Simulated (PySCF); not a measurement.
# Timings for PbBr2: PBE, r²SCAN and more

PbBr2 has 3 atoms, and is taken here with a charge of +2 and with spin multiplicity 1. A run at the r²SCAN level (90 basis functions) finished in 3.9 s in PySCF, on 2 threads of an Arm Neoverse V1, building on an earlier run. Every run below took under ten seconds.

Neighbour distances: Pb–Br 2.49 Å. Single points with forces, run with PySCF 2.14.0. Settings: Pb def2-SVP with ECP60, Br def2-SVP (90 functions); density fitting; started from an earlier run. Hardware for each run: 2 threads of an Arm Neoverse V1.

| Method | Energy (hartree) | HOMO–LUMO gap (eV) | Wall time |
| --- | --- | --- | --- |
| BP86 | −5340.46784 | 0.98 | 3.2 s |
| PBE | −5339.03824 | 1.01 | 3.2 s |
| r²SCAN | −5339.83804 | 1.28 | 3.9 s |

No ratio to PBE is drawn for r²SCAN, because of a start from an earlier run.

The r²SCAN run was launched with `OMP_NUM_THREADS=2 python run.py`.

Each time is the wall time of a single run on a shared host, where other jobs can slow it. Results belong to these settings; their convergence is not shown here.
